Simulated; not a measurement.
# The cost of calculations on Ga64O94

The system is a supercell of composition Ga64O94 with a charge of +4 per cell. A run at the HSE06 level (158 atoms, 1×1×1 k mesh) took 37 s, on one NVIDIA H100 GPU and 4 threads of an AMD EPYC 7R13 (Zen 3), building on an earlier run.

Cell: 158 atoms, edges of 12.456, 12.333 and 11.754 Å, angles of 90°, 103.7° and 90°, 11.10 Å³ per atom. Single points with forces, run with an electronic-structure code. Settings: a 1×1×1 k mesh; no spin polarisation. Each run used one NVIDIA H100 GPU and 4 threads of an AMD EPYC 7R13 (Zen 3).
- PBE (plane waves to 420 eV with PAW (an earlier set); started from an earlier run): 5.5 s; gap 1.76 eV, largest force 0.009 eV/Å
- r²SCAN (plane waves to 500 eV with PAW (an earlier set)): 8.6 s; gap 2.38 eV, largest force 0.259 eV/Å
- HSE06 (plane waves to 420 eV with PAW (an earlier set); started from an earlier run; also populations and analysis of states): 37 s; gap 3.52 eV, largest force 0.330 eV/Å

No ratio to PBE is drawn for r²SCAN or HSE06, since the runs differ in settings. The gap is 1.76 eV wider with HSE06 than with PBE.

Times are wall-clock times, each measured once on a host shared with other jobs, which makes it rough. Other jobs may have used the GPU too. The program was a development build of December 2026, and later builds may differ in speed. Gaps lie between the cell's highest filled and lowest empty level on the k mesh. The results hold for the settings shown, and need not be converged.
